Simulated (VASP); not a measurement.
# ZrNb2N4 at 2 levels of theory: results, times and hardware

The system is a crystal of composition ZrNb2N4. A run at the r²SCAN level (7 atoms, 8×8×6 k mesh) took 20 min in VASP, with 1 MPI rank on an Intel Xeon.

Cell: 7 atoms, space group Pmm2, edges of 3.660, 4.288 and 6.359 Å, angles of 90°, 14.26 Å³ per atom. Single points with forces and stress, computed with VASP 6.6.1. Settings: an 8×8×6 k mesh; no spin polarisation.

| Method | Basis | Gap (eV) | Pressure (GPa) | Largest force (eV/Å) | Wall time | Hardware |
| --- | --- | --- | --- | --- | --- | --- |
| PBE | PAW (N, Nb_sv, Zr_sv), 520 eV | none | −0.2 | 0.032 | 5.4 min | 1 MPI rank, Intel Xeon 6975P-C (Granite Rapids) |
| r²SCAN | PAW (N, Nb_sv, Zr_sv), 660 eV | none | −2.0 | 0.250 | 20 min | 1 MPI rank, Intel Xeon |

No ratio is drawn from the two times, since the runs differ in hardware and settings. The time of r²SCAN includes a first step with PBE, which took 5.9 min.

Each step of the r²SCAN run was launched with `mpirun -np 1 vasp_std > vasp.out`.

Each time is the wall time of a single run on a host shared with other jobs, which makes it rough. The results hold for the settings shown, and need not be converged.
